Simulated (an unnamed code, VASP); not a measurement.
# ZrSn2O4: PBEsol and r²SCAN

The system is a crystal of composition ZrSn2O4. A relaxation of cell and atoms at the r²SCAN+rVV10 level (7 atoms, 4×8×4 k mesh) finished in 60 s in the unnamed code, on 4 threads of an Intel Xeon 6975P-C (Granite Rapids).

Starting cell: 7 atoms, space group P2/m, edges of 7.497, 3.226 and 5.806 Å, angles of 90°, 66.1° and 90°, 18.34 Å³ per atom. Relaxation of cell and atoms, computed with the unnamed code. Settings: plane waves to 500 eV with PAW; a 4×8×4 k mesh; no spin polarisation. r²SCAN+rVV10 took 60 s on 4 threads of an Intel Xeon 6975P-C (Granite Rapids). Result: relaxed volume 18.35 Å³/atom, no gap.

The cell is the same as at the start above. Single point with forces and stress, run with VASP 6.6.1. Settings: plane waves to 600 eV with PAW (O, Sn_d, Zr_sv); a 4×6×4 k mesh; no spin polarisation; PBEsol with 1 MPI rank on an AMD EPYC (Zen 5). Result: no gap, pressure 0.2 GPa, largest force 0.040 eV/Å.

The r²SCAN+rVV10 run was launched with `dft run input.yaml --threads 4 --pin off --max-ram 4608MiB --backend cpu --events-out ev --progress --plain --runs-dir out`.

Times are wall-clock times, each measured once on a host shared with other jobs, which makes it rough. The times of the unnamed code are those of a development build of December 2026. The results hold for the settings shown, and need not be converged.
